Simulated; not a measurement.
# How long does CCSD(T) take for C2H4FIn?

C2H4FIn (SMILES C[CH](F)[In]) has 8 atoms, and is taken here as neutral and with spin multiplicity 1. A run at the CCSD(T)/def2-SVP level (88 basis functions) needed 13 s, on 1 thread of an Arm Neoverse V1. Every run below took under a minute.

Neighbour distances: In–C 2.32 Å, C–F 1.45 Å, C–C 1.51 Å, C–H 1.10 to 1.11 Å. Single points, computed with an electronic-structure code. Settings: core potential. Each one ran with 1 thread of an Arm Neoverse V1.

| Method | Basis | Energy (hartree) | Correlation energy (hartree) | Wall time | Notes |
| --- | --- | --- | --- | --- | --- |
| MP2 | def2-TZVPP (199 functions) | −367.63171 | −0.86710 | 8.7 s | 7 frozen orbitals |
| CCSD(T) | def2-SVP (88 functions) | −367.14021 | −0.59269 | 13 s | 7 frozen orbitals |

No cost ratio is given, since the runs differ in settings.

The CCSD(T)/def2-SVP run was launched with `dft run input.yaml --threads 1 --pin off --max-ram 2610MiB --events-out events.jsonl --progress --plain --runs-dir runs`.

Each time is the wall time of a single run on a host shared with other jobs, which makes it rough. The times of the program are those of a development build of December 2026. Unless noted, its times include a search for a lower state from other starts. The results hold for the settings shown, and need not be converged.
